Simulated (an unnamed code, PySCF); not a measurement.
# C2H10O2Si2: results and run times by method

C2H10O2Si2 (SMILES CC(O[SiH3])O[SiH3]) has 16 atoms, and is taken here as neutral and with spin multiplicity 1.

Neighbour distances include: Si–O 1.63 Å, C–O 1.38 Å, C–C 1.52 Å, Si–H 1.45 to 1.47 Å. Single points, run with the unnamed code. Hardware for each run: 4 threads of an Arm Neoverse V1.
- r²SCAN-D4 (def2-SVP, 142 functions; no search from other starts): 2.2 s; energy −811.16751 hartree
- HF (STO-3G, 48 functions): 0.18 s; energy −799.56071 hartree

No cost ratio is given, since the runs differ in settings.

Another geometry was used too. Neighbour distances include: Si–O 1.68 Å, C–O 1.40 Å, C–C 1.51 Å, Si–H 1.49 to 1.50 Å. NMR calculation with field gradients and fields on a grid, run with PySCF 2.14.0 (with in-house routines). Settings: pcSseg-1 (166 functions); density fitting; PBE0. Result: mean C shielding 123.4 ppm, mean H shielding 27.45 ppm, HOMO–LUMO gap 8.60 eV.

The r²SCAN-D4/def2-SVP run was launched with `dft run input.yaml --threads 4 --pin off --max-ram 7830MiB --events-out events.jsonl --progress --plain --runs-dir runs`.

Times are wall-clock times, each measured once on a host shared with other jobs, which makes it rough. The unnamed code was a development build of December 2026, and later builds may differ in speed. Unless noted, its times include a search for a lower state from other starts. The results hold for the settings shown, and need not be converged.
